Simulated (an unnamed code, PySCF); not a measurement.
# Timings for AlH5S: PBE, PBE0 and more

AlH5S has 7 atoms, and is taken here as neutral and with spin multiplicity 3, which need not be its ground state. A run at the PBE0-D4/def2-TZVP level (104 basis functions) finished in the unnamed code, on 2 threads of an AMD EPYC 7R13 (Zen 3).

Neighbour distances: Al–S 2.47 Å, S–H 1.33 Å, Al–H 1.56 to 1.58 Å. Single points, run with PySCF 2.14.0. Settings: STO-6G (23 functions); unrestricted. Each run used 1 thread of an AMD EPYC 9R45 (Zen 5).

| Method | Energy (hartree) | Correlation energy (hartree) | Dipole (D) | Wall time | Notes |
| --- | --- | --- | --- | --- | --- |
| r²SCAN | −640.88549 | – | 1.17 | 8.4 s |  |
| B3LYP | −640.94308 | – | 1.25 | 5.1 s |  |
| M06-2X | −640.83056 | – | 1.56 | 6.9 s |  |
| PBE0 | −640.66021 | – | 1.31 | 4.8 s |  |
| B2PLYP | −640.58970 | – | – | 5.1 s | 10 frozen orbitals |
| MP2 | −639.74489 | −0.05634 | – | 0.70 s | 10 frozen orbitals |
| CISD | −639.77339 | −0.08484 | – | 0.80 s | 10 frozen orbitals |
| CCSD(T) | −639.77849 | −0.08994 | – | 0.76 s | 10 frozen orbitals |
| CCSDT | −639.77887 | −0.09032 | – | 2.4 s | 10 frozen orbitals |

On like hardware and at like settings, PBE0 took about 0.57 times as long as r²SCAN, and B2PLYP about 0.61 times. A ratio under one can come from fewer iterations or a quieter host. No ratio to r²SCAN is drawn for some of the others, because of a very short run. CCSDT lies 0.38 millihartree below CCSD(T).

Another geometry was used too. Neighbour distances: Al–S 2.53 Å, S–H 1.34 Å, Al–H 1.60 Å. Single points, run with the unnamed code. Settings: def2-TZVP (104 functions); unrestricted; no search from other starts. Each run used 2 threads of an AMD EPYC 7R13 (Zen 3).

| Method | Energy (hartree) | Notes |
| --- | --- | --- |
| PBE-D4 | −643.09697 | started from an earlier run |
| r²SCAN-D4 | −643.34566 | started from an earlier run |
| PBE0-D4 | −643.14111 |  |

No ratio to PBE-D4 is drawn for r²SCAN-D4 or PBE0-D4, because of different settings or a start from an earlier run.

The PBE0-D4/def2-TZVP run was launched with `dft run in.yaml --threads 2 --pin off --events-out ev --progress --plain --max-ram 31744MiB --backend cpu`.

Times are wall-clock times, each measured once on a shared host, where other jobs can slow it. Results belong to these settings; their convergence is not shown here.
